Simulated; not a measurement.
# Timings for HfN2H6O2: ωB97 and PBE0

HfN2H6O2 has 11 atoms, and is taken here with a charge of +1 and with spin multiplicity 2. A run at the PBE0/def2-TZVPD level (251 basis functions) took 14 s, on 2 threads of an Intel Xeon Platinum 8488C (Sapphire Rapids). Every run below took under a minute.

Neighbour distances: Hf–O 1.94 Å, Hf–N 2.05 Å, O–H 0.95 Å, N–H 1.02 Å. Single point, run with an electronic-structure code. Settings: def2-TZVPD (251 functions); unrestricted; core potential. PBE0 took 14 s on 2 threads of an Intel Xeon Platinum 8488C (Sapphire Rapids). Result: energy −311.30045 hartree.

Another geometry was used too. Neighbour distances: Hf–O 1.94 Å, Hf–N 2.05 Å, O–H 0.95 Å, N–H 1.01 Å. Single point, run with an electronic-structure code. Settings: def2-mTZVPP (162 functions); restricted open-shell; core potential. ωB97 took 32 s on 4 threads of an Intel Xeon 6975P-C (Granite Rapids). Result: energy −311.51238 hartree.

The PBE0/def2-TZVPD run was launched with `dft run input.yaml --threads 2 --pin off --max-ram 5220MiB --events-out events.jsonl --progress --plain --runs-dir runs`.

Times are wall-clock times, each measured once on a shared host, where other jobs can slow it. The times of the program are those of a development build of December 2026. Unless noted, its times include a search for a lower state from other starts. Results belong to these settings; their convergence is not shown here.
